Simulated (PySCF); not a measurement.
# Timings for C3H7FGa: BLYP and ωB97X

C3H7FGa has 12 atoms, and is taken here with a charge of +1 and with spin multiplicity 1. A run at the ωB97X-D3(BJ)/def2-TZVP level (214 basis functions) finished in 23 s in PySCF, on 1 thread of an Arm Neoverse N1. Every run below took under a minute.

Neighbour distances: Ga–F 2.08 Å, C–F 1.52 Å, C–C 1.49 Å, C–H 1.10 Å. Single points, run with PySCF 2.14.0 (with in-house routines). Settings: def2-TZVP (214 functions); density fitting. Hardware for each run: 1 thread of an Arm Neoverse N1.

| Method | Energy (hartree) | HOMO–LUMO gap (eV) | Wall time |
| --- | --- | --- | --- |
| BLYP-D3(BJ) | −2143.11976 | 5.22 | 34 s |
| ωB97X-D3(BJ) | −2143.12608 | 11.78 | 23 s |

With matching settings and hardware, ωB97X-D3(BJ) took about 0.67 times as long as BLYP-D3(BJ). A ratio under one can come from fewer iterations or a quieter host.

Each time is the wall time of a single run on a host shared with other jobs, which makes it rough. Results belong to these settings; their convergence is not shown here.
